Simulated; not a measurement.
# How long does CCSD(T) take for C4H6Na?

C4H6Na has 11 atoms, and is taken here with a charge of +1 and with spin multiplicity 1. A run at the CCSD(T)/def2-SVP level (101 basis functions) finished in 20 s, on 2 threads of an Intel Xeon at 2.5 GHz (Skylake/Cascade Lake).

Neighbour distances: Na–C 2.64 Å, C–C 1.35 to 1.46 Å, C–H 1.09 to 1.10 Å. Single points, run with an electronic-structure code. Each one ran with 2 threads of an Intel Xeon at 2.5 GHz (Skylake/Cascade Lake).
- PBE0 (def2-TZVPD, 237 functions; also forces): 20 s; energy −317.86141 hartree, HOMO–LUMO gap 5.91 eV
- MP2 (def2-TZVPP, 240 functions; 5 frozen orbitals): 16 s; energy −317.48995 hartree, correlation energy −0.81069 hartree
- CCSD(T) (def2-SVP, 101 functions; 5 frozen orbitals): 20 s; energy −317.05472 hartree, correlation energy −0.60375 hartree

No ratio to PBE0/def2-TZVPD is drawn for MP2/def2-TZVPP or CCSD(T)/def2-SVP, since the runs differ in settings.

The CCSD(T)/def2-SVP run was launched with `dft run input.yaml --threads 2 --pin off --max-ram 4350MiB --events-out events.jsonl --progress --plain --runs-dir runs`.

Each time is the wall time of a single run on a host shared with other jobs, which makes it rough. The program was a development build of December 2026, and later builds may differ in speed. Unless noted, its times include a search for a lower state from other starts. The results hold for the settings shown, and need not be converged.
